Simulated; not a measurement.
# What HF and r²SCAN cost for C2H4AlGe

C2H4AlGe has 8 atoms, and is taken here as neutral and with spin multiplicity 2. A run at the r²SCAN-D4/def2-SVP level (98 basis functions) finished in 6.0 s, on 2 threads of an Intel Xeon at 2.5 GHz (Skylake/Cascade Lake). Every run below took under ten seconds.

Neighbour distances include: Al–Ge 2.51 Å, Al–C 1.96 Å, C–C 1.21 Å, Ge–H 1.85 Å. Single points, computed with an electronic-structure code. Settings: unrestricted. Each one ran with 2 threads of an Intel Xeon at 2.5 GHz (Skylake/Cascade Lake).

| Method | Basis | Energy (hartree) | Wall time | Notes |
| --- | --- | --- | --- | --- |
| r²SCAN-D4 | def2-SVP (98 functions) | −2397.46482 | 6.0 s | no search from other starts |
| HF | STO-3G (41 functions) | −2367.72206 | 2.9 s |  |

No cost ratio is given, since the runs differ in settings. ⟨S²⟩ of the unrestricted determinant reaches 0.92, against 0.75 for a pure spin state.

The r²SCAN-D4/def2-SVP run was launched with `dft run input.yaml --threads 2 --pin off --max-ram 4350MiB --events-out events.jsonl --progress --plain --runs-dir runs`.

Each time is the wall time of a single run on a host shared with other jobs, which makes it rough. The program was a development build of December 2026, and later builds may differ in speed. Unless noted, its times include a search for a lower state from other starts. The results hold for the settings shown, and need not be converged.
